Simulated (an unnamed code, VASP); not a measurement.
# EuMn2Sb2 at 3 levels of theory: results, times and hardware

The system is a crystal of composition EuMn2Sb2.

Starting cell: 5 atoms, space group P-3m1, edges of 4.585, 4.585 and 7.685 Å, angles of 90°, 90° and 120°, 27.99 Å³ per atom. Relaxations of cell and atoms, computed with the unnamed code. Further output: populations. Settings: plane waves to 420 eV with PAW; a 9×9×4 k mesh; spin-polarised.
- PBE: 42 s on 8 threads of an Intel Xeon 6975P-C (Granite Rapids); relaxed volume 25.94 Å³/atom, no gap, net moment 7.20 μB
- PBEsol: 76 s on 8 threads of an Arm Neoverse V2; relaxed volume 23.18 Å³/atom, no gap, net moment 12.76 μB

No ratio is drawn from the two times, since the runs differ in hardware and settings.

Another cell: 5 atoms, space group P-3m1, edges of 4.640, 4.640 and 7.777 Å, angles of 90°, 90° and 120°, 29.00 Å³ per atom. Single point with forces, stress and populations, computed with VASP 6.6.1. Settings: plane waves to 520 eV with PAW (Eu, Mn_pv, Sb); a 6×6×3 k mesh; spin-polarised; r²SCAN. Result: no gap, pressure −1.7 GPa, largest force 0.191 eV/Å, net moment 16.58 μB.

r²SCAN includes a first step with PBE.

Each step of the r²SCAN run was launched with `mpirun -np 1 vasp_std > vasp.out`.

Each time is the wall time of a single run on a host shared with other jobs, which makes it rough. The times of the unnamed code are those of a development build of December 2026. Some runs may not have reached the lowest state. Results belong to these settings; their convergence is not shown here.
